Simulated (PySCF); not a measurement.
# Timings for C4H4N4Tm: TPSS and r²SCAN

C4H4N4Tm has 13 atoms, and is taken here with a charge of +3 and with spin multiplicity 1. A run at the r²SCAN level (165 basis functions) needed 15 s in PySCF, on 4 threads of an Arm Neoverse V1, building on an earlier run. Every run below took under a minute.

Neighbour distances: Tm–N 2.31 Å, C–N 1.16 Å, C–H 1.10 Å. Single points with forces, run with PySCF 2.14.0. Settings: Tm lcecp-1-SVP with ECP58, N def2-SVP, C def2-SVP, H def2-SVP (165 functions); density fitting; 12 f electrons in the core, outside the multiplicity; started from an earlier run. Hardware for each run: 4 threads of an Arm Neoverse V1.

| Method | Energy (hartree) | HOMO–LUMO gap (eV) | Wall time |
| --- | --- | --- | --- |
| TPSS | −411.40967 | 6.55 | 16 s |
| r²SCAN | −411.12677 | 6.90 | 15 s |

No ratio is drawn from the two times, because of a start from an earlier run.

The r²SCAN run was launched with `OMP_NUM_THREADS=4 python run.py`.

Times are wall-clock times, each measured once on a host shared with other jobs, which makes it rough. The results hold for the settings shown, and need not be converged.
